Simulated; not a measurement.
# The cost of calculations on C3H9AuP

C3H9AuP (SMILES C[P+](C)(C)[Au]) has 14 atoms, and is taken here with a charge of +1 and with spin multiplicity 1. A run at the B2PLYP/def2-TZVPP level needed 5.2 s, on 4 threads of an AMD EPYC 9R45 (Zen 5). Every run below took under ten seconds.

Neighbour distances: Au–P 2.24 Å, C–P 1.80 Å, C–H 1.09 Å. Single points, run with an electronic-structure code. Settings: def2-TZVPP; core potential. Each run used 4 threads of an AMD EPYC 9R45 (Zen 5).

| Method | Energy (hartree) | Wall time | Notes |
| --- | --- | --- | --- |
| LDA | −594.09208 | 1.1 s |  |
| PBE-D4 | −596.42108 | 1.8 s |  |
| r²SCAN-D4 | −596.66398 | 2.8 s |  |
| B3LYP-D4 | −596.79482 | 2.6 s |  |
| PBE0-D4 | −596.42908 | 2.4 s |  |
| ωB97M-V | −596.50953 | 7.1 s |  |
| B2PLYP | −596.31727 | 5.2 s | 8 frozen orbitals |

With matching settings and hardware, r²SCAN-D4 took about 1.6 times as long as PBE-D4, ωB97M-V about 3.9 times and B2PLYP about 2.9 times.

The B2PLYP run was launched with `dft run input.yaml --threads 4 --pin off --max-ram 10240MiB --backend cpu --events-out ev --progress --plain --runs-dir out`.

Times are wall-clock times, each measured once on a host shared with other jobs, which makes it rough. The program was a development build of December 2026, and later builds may differ in speed. Unless noted, its times include a search for a lower state from other starts. The results hold for the settings shown, and need not be converged.
